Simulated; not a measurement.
# Mg31CuS32: results and run times by method

The system is a supercell of composition Mg31CuS32. A run at the HSE06 level (64 atoms, 1×1×1 shifted k mesh) needed 29 s, on one NVIDIA GB200 GPU and 8 threads of an Arm Neoverse V2. Every run below took under a minute.

Cell: 64 atoms, edges of 10.364 Å, angles of 90°, 17.39 Å³ per atom. Single point with forces, populations and analysis of states, run with an electronic-structure code. Settings: plane waves to 420 eV with PAW; a 1×1×1 shifted k mesh; spin-polarised; symmetry off. HSE06 took 29 s on one NVIDIA GB200 GPU and 8 threads of an Arm Neoverse V2. Result: largest force 0.137 eV/Å.

At one k point in this cell, the results of HSE06 may be off.

Another structure of this composition, at the start: 64 atoms, edges of 11.303 Å, angles of 90°, 22.56 Å³ per atom. Relaxation of the atoms, run with an electronic-structure code. Further output: populations. Settings: plane waves to 420 eV with PAW; a 1×1×1 shifted k mesh; spin-polarised; symmetry off. PBEsol took 6.9 s on one NVIDIA GB200 GPU and 8 threads of an Arm Neoverse V2. Result: no gap, net moment 1.00 μB.

The HSE06 run was launched with `dft run in.yaml --threads 8 --pin off --max-ram 118750MiB --runs-dir r --events-out ev --progress --plain --backend cuda --devices 0, --max-vram 170GiB`.

Times are wall-clock times, each measured once on a host shared with other jobs, which makes it rough. Other jobs may have used the GPU too. The times of the program are those of a development build of December 2026. With spin, its times can include a search for a lower state. The 1×1×1 mesh is coarse, and a denser one would cost more. The results hold for the settings shown, and need not be converged.
